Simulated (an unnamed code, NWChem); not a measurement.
C2HClF at 8 levels of theory: results, times and hardware

C2HClF has 5 atoms, and is taken here as neutral and with spin multiplicity 2. A run at the CCSD(T)/def2-TZVPP level (149 basis functions) took 88 s in the unnamed code, on 2 threads of an Intel Xeon Platinum 8259CL (Cascade Lake).

Neighbour distances: C–Cl 1.72 Å, C–F 1.32 Å, C–C 1.30 Å, C–H 1.07 Å. Single points, computed with the unnamed code. Settings: def2-TZVPP (149 functions); unrestricted. Each one ran with 2 threads of an Intel Xeon Platinum 8259CL (Cascade Lake).

Method     Energy (hartree)  Correlation energy (hartree)  Wall time  Notes
PBE-D4     −636.45071        –                             3.4 s
r²SCAN-D4  −636.71143        –                             7.5 s
B3LYP-D4   −636.84342        –                             5.5 s
PBE0-D4    −636.48692        –                             4.8 s
ωB97M-V    −636.74564        –                             13 s
CCSD(T)    −636.01066        −0.77262                      88 s       8 frozen orbitals

No ratio to PBE-D4 is drawn for the higher levels, because of different settings or searches for a lower state. ⟨S²⟩ of the unrestricted determinant reaches 0.94, against 0.75 for a pure spin state.

Another geometry was used too. Neighbour distances: C–Cl 1.75 Å, C–F 1.35 Å, C–C 1.28 Å, C–H 1.05 Å. Single points with forces, computed with NWChem 7.3.0. Settings: unrestricted. Hardware for each run: 1 thread of an Intel Xeon 6975P-C (Granite Rapids).

Method  Basis                      Energy (hartree)  Dipole (D)  Notes
SVWN5   def2-TZVP (136 functions)  −634.00402        1.33
B3LYP   6-31G* (66 functions)      −636.71888        1.60        Cartesian functions

The CCSD(T)/def2-TZVPP run was launched with:
    dft run in.yaml --threads 2 --pin off --events-out ev --progress --plain --max-ram 4352MiB

Times are wall-clock times, each measured once on a host shared with other jobs, which makes it rough. The times of the unnamed code are those of a development build of December 2026. Unless noted, its times include a search for a lower state from other starts. The results hold for the settings shown, and need not be converged.
